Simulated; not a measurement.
# C2AlTe: results and run times by method

C2AlTe (SMILES [C-]#[C][Al+][Te-]) has 4 atoms, and is taken here with a charge of −1 and with spin multiplicity 3, which need not be its ground state. A run at the PBE0/def2-TZVPD level (176 basis functions) took 4.9 min, on 1 thread of an Arm Neoverse V1. Every run below took under ten minutes.

Neighbour distances: Al–Te 2.38 Å, Al–C 1.82 Å, C–C 1.27 Å. Single point, run with an electronic-structure code. Settings: def2-TZVPD (176 functions); unrestricted; core potential. PBE0 took 4.9 min on 1 thread of an Arm Neoverse V1. Result: energy −586.39095 hartree.

Another geometry was used too. Neighbour distances: Al–Te 2.43 Å, Al–C 1.90 Å, C–C 1.26 Å. Single point, run with an electronic-structure code. Settings: def2-SVPD (99 functions); unrestricted; no search from other starts; core potential. r²SCAN-D4 took 85 s on 1 thread of an Arm Neoverse V1. Result: energy −586.45876 hartree.

The PBE0/def2-TZVPD run was launched with `dft run input.yaml --threads 1 --pin off --max-ram 2610MiB --events-out events.jsonl --progress --plain --runs-dir runs`.

Each time is the wall time of a single run on a host shared with other jobs, which makes it rough. The times of the program are those of a development build of December 2026. Unless noted, its times include a search for a lower state from other starts. The results hold for the settings shown, and need not be converged.
